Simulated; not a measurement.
# C48H24MoN8O at 3 levels of theory: results, times and hardware

C48H24MoN8O has 82 atoms, and is taken here with a charge of −1 and with spin multiplicity 2. A run at the PBE0-D4/def2-TZVP level (1951 basis functions) finished in 81 s, on one NVIDIA H100 GPU and 11 threads of an AMD EPYC 7R13 (Zen 3). Every run below took under five minutes.

Neighbour distances include: Mo–O 1.67 Å, Mo–N 2.08 to 2.12 Å, C–N 1.32 to 1.39 Å, C–C 1.38 to 1.46 Å. Single points, run with an electronic-structure code. Settings: def2-TZVP (1951 functions); unrestricted; no search from other starts; density fitting; core potential. Each one ran with one NVIDIA H100 GPU and 11 threads of an AMD EPYC 7R13 (Zen 3).
- PBE-D4 (started from an earlier run): 39 s; energy −2423.59511 hartree
- r²SCAN-D4 (started from an earlier run): 44 s; energy −2425.07657 hartree
- PBE0-D4: 81 s; energy −2423.62350 hartree

No ratio to PBE-D4 is drawn for r²SCAN-D4 or PBE0-D4, because of different settings or a start from an earlier run. ⟨S²⟩ of the unrestricted determinant reaches 1.14, against 0.75 for a pure spin state.

The PBE0-D4 run was launched with `dft run in.yaml --threads 11 --pin off --events-out ev --progress --plain --max-ram 174080MiB --backend cuda --devices 0, --max-vram 75GiB`.

Times are wall-clock times, each measured once on a host shared with other jobs, which makes it rough. The program was a development build of December 2026, and later builds may differ in speed. Results belong to these settings; their convergence is not shown here.
